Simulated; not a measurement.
# How long does BCCD(T) take for C2HClOZn?

C2HClOZn has 6 atoms, and is taken here with a charge of +1 and with spin multiplicity 2. A run at the BCCD(T)/cc-pVDZ level (108 basis functions) needed 7.4 min, on 4 threads of an Arm Neoverse V1. Every run below took under ten minutes.

Neighbour distances include: Zn–Cl 2.09 Å, Zn–C 1.84 Å, C–O 1.30 Å, C–C 1.21 Å. Single point with forces, computed with an electronic-structure code. Settings: def2-TZVPD (220 functions); unrestricted. PBE0-DH (13 frozen orbitals) took 93 s on 4 threads of an Arm Neoverse V1. Result: energy −2390.69127 hartree.

Another geometry was used too. Neighbour distances include: Zn–Cl 2.17 Å, Zn–C 1.77 Å, C–O 1.50 Å, C–C 1.48 Å. The geometry need not be a minimum. Single point, run with an electronic-structure code. Settings: cc-pVDZ (108 functions); unrestricted; density fitting. BCCD(T) (13 frozen orbitals) took 7.4 min on 4 threads of an Arm Neoverse V1. Result: energy −2389.24697 hartree, correlation energy −1.17625 hartree.

⟨S²⟩ of the unrestricted determinant reaches 1.46, against 0.75 for a pure spin state. The T1 diagnostic reaches 0.078, so coupled cluster is less dependable here than usual.

The BCCD(T)/cc-pVDZ run was launched with `dft run in.yaml --threads 4 --pin off --events-out ev --progress --plain --max-ram 10444MiB`.

Times are wall-clock times, each measured once on a host shared with other jobs, which makes it rough. The program was a development build of December 2026, and later builds may differ in speed. Unless noted, its times include a search for a lower state from other starts. The results hold for the settings shown, and need not be converged.
